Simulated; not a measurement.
InSnBr3 at 3 levels of theory: results, times and hardware

The system is a periodic cell of composition InSnBr3. A relaxation of cell and atoms at the r²SCAN level (5 atoms, 6×6×6 k mesh) took 11 min, on 1 thread of a virtual AMD Turin (Zen 5).

Starting cell: 5 atoms, space group P1, edges of 5.933, 5.960 and 5.986 Å, angles of 85.1°, 87.2° and 88.4°, 42.11 Å³ per atom. Relaxations of cell and atoms, run with an electronic-structure code. Settings: no spin polarisation.

Method  Basis        k mesh  Relaxed volume (Å³/atom)  Gap (eV)  Wall time  Hardware                             Notes
PBE     PAW, 420 eV  6×6×6   42.71                     1.11      3.3 min    1 thread, AMD EPYC 9R45 (Zen 5)
PBEsol  PAW, 420 eV  4×4×4   38.17                     1.23      2.3 min    2 threads, Arm Neoverse V2           also fields on a grid
r²SCAN  PAW, 500 eV  6×6×6   41.84                     1.56      11 min     1 thread, virtual AMD Turin (Zen 5)

No ratio to PBE is drawn for r²SCAN, since the runs differ in hardware and settings.

The r²SCAN run was launched with:
    dft run input.yaml --threads 1 --pin off --max-ram 3072MiB --backend cpu --events-out ev --progress --plain --runs-dir out

Times are wall-clock times, each measured once on a host shared with other jobs, which makes it rough. The times of the program are those of a development build of December 2026. Gaps are read on the k mesh, which can miss the band edges. The results hold for the settings shown, and need not be converged.
